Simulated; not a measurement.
# Timings for CH6BN: PBE, CCSD(T) and more

CH6BN has 9 atoms, and is taken here as neutral and with spin multiplicity 1. A run at the CCSD(T)/def2-TZVPP level (177 basis functions) took 25 s, on 2 threads of an Arm Neoverse V1. Every run below took under a minute.

Neighbour distances include: C–N 1.27 Å, B–N 1.56 Å, N–H 1.02 Å, C–H 1.08 to 1.09 Å. Single points, computed with an electronic-structure code. Hardware for each run: 2 threads of an Arm Neoverse V1.

| Method | Basis | Energy (hartree) | Correlation energy (hartree) | HOMO–LUMO gap (eV) | Wall time | Notes |
| --- | --- | --- | --- | --- | --- | --- |
| LDA | def2-TZVPP (177 functions) | −120.19431 | – | – | 0.90 s |  |
| PBE-D4 | def2-TZVPP (177 functions) | −121.16897 | – | – | 1.4 s |  |
| B97M-V | def2-TZVPP (177 functions) | −121.33602 | – | – | 6.0 s |  |
| r²SCAN-D4 | def2-TZVPP (177 functions) | −121.25907 | – | – | 2.7 s |  |
| HF | STO-3G (21 functions) | −118.95235 | – | – | 0.10 s |  |
| B3LYP-D4 | def2-TZVPP (177 functions) | −121.35743 | – | – | 1.8 s |  |
| PBE0-D4 | def2-TZVPP (177 functions) | −121.18339 | – | 5.74 | 1.9 s |  |
| ωB97M-V | def2-TZVPP (177 functions) | −121.26440 | – | – | 6.0 s |  |
| B2PLYP | def2-TZVPP (177 functions) | −121.22292 | – | – | 3.1 s | 3 frozen orbitals |
| MP2 | def2-QZVPP (351 functions) | −121.04949 | −0.53744 | – | 13 s | 3 frozen orbitals |
| RPA@PBE | def2-TZVPP (177 functions) | −121.34104 | −0.87155 | – | 3.3 s | 3 frozen orbitals |
| CCSD(T) | def2-TZVPP (177 functions) | −121.06790 | −0.56195 | – | 25 s | 3 frozen orbitals |

On like hardware and at like settings, B2PLYP/def2-TZVPP took about 2.3 times as long as PBE-D4/def2-TZVPP, RPA@PBE/def2-TZVPP about 2.5 times and CCSD(T)/def2-TZVPP about 18 times. No ratio to PBE-D4/def2-TZVPP is drawn for MP2/def2-QZVPP, since the runs differ in settings.

The CCSD(T)/def2-TZVPP run was launched with `dft run in.yaml --threads 2 --pin off --events-out ev --progress --plain --max-ram 4352MiB`.

Each time is the wall time of a single run on a host shared with other jobs, which makes it rough. The times of the program are those of a development build of December 2026. Unless noted, its times include a search for a lower state from other starts. Results belong to these settings; their convergence is not shown here.
